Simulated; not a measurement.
How long does PBE0 take for C20H27IO?

C20H27IO has 49 atoms, and is taken here with a charge of +1 and with spin multiplicity 2. A run at the PBE0-D4/def2-TZVP level (863 basis functions) needed 50 s, on one NVIDIA H100 GPU and 2 threads of an AMD EPYC 7R13 (Zen 3). Every run below took under a minute.

Neighbour distances include: O–I 2.14 Å, C–I 2.25 Å, C–C 1.40 to 1.55 Å, O–H 0.98 Å. Single points, computed with an electronic-structure code. Settings: def2-TZVP (863 functions); unrestricted; no search from other starts; density fitting; core potential. Each run used one NVIDIA H100 GPU and 2 threads of an AMD EPYC 7R13 (Zen 3).

Method    Energy (hartree)  Wall time  Notes
PBE-D4    −1150.15934       23 s       started from an earlier run
BHLYP-D4  −1150.67339       28 s       started from an earlier run
PBE0-D4   −1150.24987       50 s

No ratio to PBE-D4 is drawn for BHLYP-D4 or PBE0-D4, because of different settings or a start from an earlier run.

The PBE0-D4 run was launched with:
    dft run in.yaml --threads 2 --pin off --events-out ev --progress --plain --max-ram 32768MiB --backend cuda --devices 0, --max-vram 18GiB

Times are wall-clock times, each measured once on a host shared with other jobs, which makes it rough. Other jobs may have used the GPU too. The times of the program are those of a development build of December 2026. Results belong to these settings; their convergence is not shown here.
